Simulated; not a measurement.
# Timings for GePH2: PBE, CCSDT(Q) and more

GePH2 has 4 atoms, and is taken here with a charge of +1 and with spin multiplicity 5, which need not be its ground state. A run at the CCSDT(Q)/cc-pVTZ level (105 basis functions) took 20 s, on one NVIDIA H100 GPU and 2 threads of an AMD EPYC 7R13 (Zen 3). Every run below took under a minute.

Neighbour distances: Ge–P 2.57 Å, P–H 1.42 Å. Single points, run with an electronic-structure code.

| Method | Basis | Energy (hartree) | Correlation energy (hartree) | Wall time | Hardware | Notes |
| --- | --- | --- | --- | --- | --- | --- |
| PBE | cc-pVTZ (105 functions) | −2418.63346 | – | 6.0 s | 1 × NVIDIA H100 + 2 threads, AMD EPYC 7R13 (Zen 3) | unrestricted |
| B97M-V | cc-pVTZ (105 functions) | −2418.62227 | – | 12 s | 1 × NVIDIA H100 + 2 threads, AMD EPYC 7R13 (Zen 3) | unrestricted |
| r²SCAN | cc-pVTZ (105 functions) | −2419.07772 | – | 7.0 s | 1 × NVIDIA H100 + 2 threads, AMD EPYC 7R13 (Zen 3) | unrestricted; also forces |
| HF | cc-pVTZ (105 functions) | −2416.91815 | – | 2.9 s | 1 thread, AMD EPYC 7R13 (Zen 3) | unrestricted |
| B3LYP | cc-pVTZ (105 functions) | −2419.17126 | – | 4.5 s | 1 × NVIDIA H100 + 2 threads, AMD EPYC 7R13 (Zen 3) | unrestricted |
| PBE0 | cc-pVTZ (105 functions) | −2418.71937 | – | 5.5 s | 1 × NVIDIA H100 + 2 threads, AMD EPYC 7R13 (Zen 3) | unrestricted; also forces |
| ωB97M-V | cc-pVTZ (105 functions) | −2418.96082 | – | 12 s | 1 × NVIDIA H100 + 2 threads, AMD EPYC 7R13 (Zen 3) | unrestricted; also forces |
| B2PLYP | cc-pVTZ (105 functions) | −2418.57083 | – | 7.0 s | 1 × NVIDIA H100 + 2 threads, AMD EPYC 7R13 (Zen 3) | 19 frozen orbitals; unrestricted |
| MP2 | cc-pVDZ (55 functions) | −2416.95866 | −0.12794 | 1.2 s | 1 thread, Intel Xeon 6975P-C (Granite Rapids) | 19 frozen orbitals; unrestricted; also forces |
| RPA@PBE | cc-pVTZ (105 functions) | −2417.24856 | −0.37468 | 9.0 s | 1 × NVIDIA H100 + 2 threads, AMD EPYC 7R13 (Zen 3) | 19 frozen orbitals; unrestricted |
| SC-NEVPT2(4,6) | cc-pVDZ (55 functions) | −2416.95593 | – | 0.99 s | 1 thread, Intel Xeon 6975P-C (Granite Rapids) | frozen core; restricted open-shell; no search from other starts |
| CCSD(T) | cc-pVTZ (105 functions) | −2417.12337 | −0.20518 | 7.0 s | 1 × NVIDIA H100 + 2 threads, AMD EPYC 7R13 (Zen 3) | 19 frozen orbitals; unrestricted; also forces |
| CCSDT | cc-pVDZ (55 functions) | −2434.84245 | −0.17004 | 59 s | 1 thread, Intel Xeon 6975P-C (Granite Rapids) | 19 frozen orbitals; unrestricted; scalar-relativistic; also forces |
| CCSDT(Q) | cc-pVTZ (105 functions) | −2417.12549 | −0.20731 | 20 s | 1 × NVIDIA H100 + 2 threads, AMD EPYC 7R13 (Zen 3) | 19 frozen orbitals; unrestricted |

No ratio to PBE/cc-pVTZ is drawn for the higher levels, because of different hardware or settings or searches for a lower state. CCSDT(Q)/cc-pVTZ lies 2.12 millihartree below CCSD(T)/cc-pVTZ.

The CCSDT(Q)/cc-pVTZ run was launched with `dft run in.yaml --threads 2 --pin off --events-out ev --progress --plain --max-ram 16896MiB --backend cuda --devices 0, --max-vram 18GiB`.

Each time is the wall time of a single run on a shared host, where other jobs can slow it. Other jobs may have used the GPU too. The times of the program are those of a development build of December 2026. Unless noted, its times include a search for a lower state from other starts. The results hold for the settings shown, and need not be converged.
